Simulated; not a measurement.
NbSeCl3: results and run times by method

NbSeCl3 has 5 atoms, and is taken here with a charge of −1 and with spin multiplicity 2. A run at the PBE0-D4/def2-TZVPD level (235 basis functions) finished in 57 s, on 4 threads of an Arm Neoverse V2, building on an earlier run. Every run below took under a minute.

Neighbour distances: Nb–Se 2.25 Å, Nb–Cl 2.27 Å. Single points, run with an electronic-structure code. Settings: def2-TZVPD (235 functions); unrestricted; no search from other starts; core potential; started from an earlier run. Each one ran with 4 threads of an Arm Neoverse V2.

Method     Energy (hartree)  Wall time
PBE-D4     −3838.62921       17 s
r²SCAN-D4  −3839.45579       45 s
PBE0-D4    −3838.77537       57 s

No ratio to PBE-D4 is drawn for r²SCAN-D4 or PBE0-D4, because of a start from an earlier run. The highest filled level lies above zero in at least one run, where the extra charge is then held only by the finite basis.

The PBE0-D4 run was launched with:
    dft run in.yaml --threads 4 --pin off --events-out ev --progress --plain --max-ram 3916MiB

Times are wall-clock times, each measured once on a shared host, where other jobs can slow it. The program was a development build of December 2026, and later builds may differ in speed. Results belong to these settings; their convergence is not shown here.
